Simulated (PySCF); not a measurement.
# Timings for C5H2F2: PBE, B3LYP and more

C5H2F2 (SMILES C#CC1(F)C=C1F) has 9 atoms, and is taken here as neutral and with spin multiplicity 1. An NMR calculation at the B3LYP/pcSseg-2 level (280 basis functions) finished in 29 s in PySCF, on 1 thread of an Arm Neoverse V1. Every run below took under a minute.

Neighbour distances: C–F 1.30 to 1.37 Å, C–C 1.21 to 1.51 Å, C–H 1.07 to 1.09 Å. NMR calculations, computed with PySCF 2.14.0 (with in-house routines). Settings: pcSseg-2 (280 functions); density fitting. Each run used 1 thread of an Arm Neoverse V1.
- BLYP: 44 s; mean C shielding 78.1 ppm, mean H shielding 27.44 ppm, HOMO–LUMO gap 5.23 eV
- PBE: 43 s; mean C shielding 81.6 ppm, mean H shielding 27.26 ppm, HOMO–LUMO gap 5.24 eV
- B3LYP: 29 s; mean C shielding 82.2 ppm, mean H shielding 27.37 ppm, HOMO–LUMO gap 7.04 eV
- BHandHLYP: 28 s; mean C shielding 88.3 ppm, mean H shielding 27.28 ppm, HOMO–LUMO gap 9.71 eV
- PBE0: 29 s; mean C shielding 86.7 ppm, mean H shielding 27.22 ppm, HOMO–LUMO gap 7.52 eV

On like hardware and at like settings, PBE0 took about 0.67 times as long as PBE. A ratio under one can come from fewer iterations or a quieter host.

Times are wall-clock times, each measured once on a shared host, where other jobs can slow it. The results hold for the settings shown, and need not be converged.
